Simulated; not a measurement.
# How long does HSE06 take for CuSi215?

The system is a supercell of composition CuSi215 with a charge of +1 per cell. A run at the HSE06 level (216 atoms, 1×1×1 shifted k mesh) took 6.1 min, on one NVIDIA GB300 GPU and 8 threads of an Arm Neoverse V2. Every run below took under ten minutes.

Cell: 216 atoms, edges of 16.298 Å, angles of 90°, 20.04 Å³ per atom. Single point with forces, populations and analysis of states, computed with an electronic-structure code. Settings: plane waves to 420 eV with PAW; a 1×1×1 shifted k mesh; no spin polarisation; symmetry off. HSE06 took 6.1 min on one NVIDIA GB300 GPU and 8 threads of an Arm Neoverse V2. Result: gap 0.52 eV, largest force 0.444 eV/Å.

Starting cell: 216 atoms, edges of 16.298 Å, angles of 90°, 20.04 Å³ per atom. Its atoms' positions may differ from those above. Relaxation of the atoms, run with an electronic-structure code. Further output: populations. Settings: plane waves to 420 eV with PAW; a 1×1×1 shifted k mesh; no spin polarisation; symmetry off. PBEsol took 28 s on one NVIDIA GB300 GPU and 8 threads of an Arm Neoverse V2. Result: gap 0.31 eV.

The HSE06 run was launched with `dft run in.yaml --threads 8 --pin off --max-ram 118750MiB --runs-dir r --events-out ev --progress --plain --backend cuda --devices 0,`.

Each time is the wall time of a single run on a host shared with other jobs, which makes it rough. Other jobs may have used the GPU too. The program was a development build of December 2026, and later builds may differ in speed. Gaps lie between the cell's highest filled and lowest empty level on the k mesh. The results hold for the settings shown, and need not be converged.
